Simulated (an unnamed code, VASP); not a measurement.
CaPt5: results and run times by method

The system is a crystal of composition CaPt5. A relaxation of cell and atoms at the r²SCAN level (6 atoms, 8×8×8 k mesh) needed 3.0 min in the unnamed code, on 1 thread of an Intel Xeon at 2.7 GHz.

Starting cell: 6 atoms, space group F-43m, edges of 5.290 Å, angles of 60°, 17.45 Å³ per atom. Relaxation of cell and atoms, run with the unnamed code. Settings: plane waves to 500 eV with PAW; an 8×8×8 k mesh; no spin polarisation. r²SCAN took 3.0 min on 1 thread of an Intel Xeon at 2.7 GHz. Result: relaxed volume 17.40 Å³/atom, no gap.

Another cell: 6 atoms, space group F-43m, edges of 5.326 Å, angles of 60°, 17.81 Å³ per atom. Single point with forces and stress, computed with VASP 6.6.1. Settings: plane waves to 500 eV with PAW (Ca_sv, Pt); a 10×10×10 k mesh; no spin polarisation; PBE+U (U = 6 eV on Pt). Result: no gap, pressure −9.3 GPa, largest force 0.046 eV/Å.

The r²SCAN run was launched with:
    dft run input.yaml --threads 1 --pin off --max-ram 2560MiB --backend cpu --events-out ev --progress --plain --runs-dir out

Each time is the wall time of a single run on a host shared with other jobs, which makes it rough. The unnamed code was a development build of December 2026, and later builds may differ in speed. The results hold for the settings shown, and need not be converged.
